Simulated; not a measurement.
# Timings for C7H10Cl3HfN: PBE, PBE0 and more

C7H10Cl3HfN has 22 atoms, and is taken here as neutral and with spin multiplicity 3, which need not be its ground state. A run at the PBE0-D4/def2-TZVP level (459 basis functions) finished in 14 s, on one NVIDIA H100 GPU and 2 threads of an AMD EPYC 7R13 (Zen 3). Every run below took under a minute.

Neighbour distances include: Hf–Cl 2.38 to 2.39 Å, Hf–C 2.48 to 2.57 Å, C–N 1.37 to 1.45 Å, C–C 1.42 to 1.44 Å. Single points, run with an electronic-structure code. Settings: def2-TZVP (459 functions); unrestricted; no search from other starts; density fitting; core potential. Each run used one NVIDIA H100 GPU and 2 threads of an AMD EPYC 7R13 (Zen 3).

| Method | Energy (hartree) | Wall time | Notes |
| --- | --- | --- | --- |
| PBE-D4 | −1755.51542 | 9.5 s | started from an earlier run |
| r²SCAN-D4 | −1756.21555 | 15 s | started from an earlier run |
| PBE0-D4 | −1755.62265 | 14 s |  |

No ratio to PBE-D4 is drawn for r²SCAN-D4 or PBE0-D4, because of different settings or a start from an earlier run. A busy host probably lengthened the runs of r²SCAN-D4 and PBE0-D4.

The PBE0-D4 run was launched with `dft run in.yaml --threads 2 --pin off --events-out ev --progress --plain --max-ram 32768MiB --backend cuda --devices 0, --max-vram 18GiB`.

Times are wall-clock times, each measured once on a shared host, where other jobs can slow it. Other jobs may have used the GPU too. The program was a development build of December 2026, and later builds may differ in speed. The results hold for the settings shown, and need not be converged.
